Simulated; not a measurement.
# C2H3BeNaO at 3 levels of theory: results, times and hardware

C2H3BeNaO has 8 atoms, and is taken here as neutral and with spin multiplicity 1. A run at the CCSD(T)/def2-TZVP level (162 basis functions) took 54 s, on 2 threads of an Arm Neoverse V1.

Neighbour distances include: Na–O 2.16 Å, Na–C 2.50 to 2.54 Å, C–O 1.39 Å, C–C 1.36 Å. Single points, run with an electronic-structure code. Each run used 2 threads of an Arm Neoverse V1.
- PBE0 (def2-TZVPD, 198 functions; also forces): 5.7 s; energy −330.04590 hartree, HOMO–LUMO gap 4.33 eV, dipole 8.51 D
- CCSD(T) (def2-TZVP, 162 functions; 4 frozen orbitals): 54 s; energy −329.76227 hartree, correlation energy −0.86195 hartree

No cost ratio is given, since the runs differ in settings.

Another geometry was used too. Neighbour distances include: Na–O 1.94 Å, Na–C 2.36 to 2.39 Å, C–O 1.37 Å, C–C 1.32 Å. Single point, computed with an electronic-structure code. Settings: def2-SVP (81 functions); no search from other starts. r²SCAN-D4 took 1.4 s on 2 threads of an Arm Neoverse V1. Result: energy −329.96374 hartree.

The CCSD(T)/def2-TZVP run was launched with `dft run input.yaml --threads 2 --pin off --max-ram 4350MiB --events-out events.jsonl --progress --plain --runs-dir runs`.

Each time is the wall time of a single run on a shared host, where other jobs can slow it. The times of the program are those of a development build of December 2026. Unless noted, its times include a search for a lower state from other starts. Results belong to these settings; their convergence is not shown here.
